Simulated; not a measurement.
# What HF and r²SCAN cost for CHCl2F2Si

CHCl2F2Si (SMILES F[Si+](F)C(Cl)Cl) has 7 atoms, and is taken here with a charge of +1 and with spin multiplicity 1. A run at the r²SCAN-D4/def2-SVP level (101 basis functions) needed 4.2 s, on 1 thread of an Arm Neoverse V2.

Neighbour distances: C–Cl 1.82 Å, Si–F 1.56 Å, Si–C 1.89 Å, C–H 1.10 Å. Single points, run with an electronic-structure code. Hardware for each run: 1 thread of an Arm Neoverse V2.

| Method | Basis | Energy (hartree) | HOMO–LUMO gap (eV) | Wall time | Notes |
| --- | --- | --- | --- | --- | --- |
| r²SCAN-D4 | def2-SVP (101 functions) | −1447.27940 | 3.63 | 4.2 s | no search from other starts |
| HF | STO-3G (43 functions) | −1428.60888 | – | 0.34 s |  |

No ratio is drawn from the two times, since the runs differ in settings.

The r²SCAN-D4/def2-SVP run was launched with `dft run input.yaml --threads 1 --pin off --max-ram 2610MiB --events-out events.jsonl --progress --plain --runs-dir runs`.

Each time is the wall time of a single run on a host shared with other jobs, which makes it rough. The program was a development build of December 2026, and later builds may differ in speed. Unless noted, its times include a search for a lower state from other starts. Results belong to these settings; their convergence is not shown here.
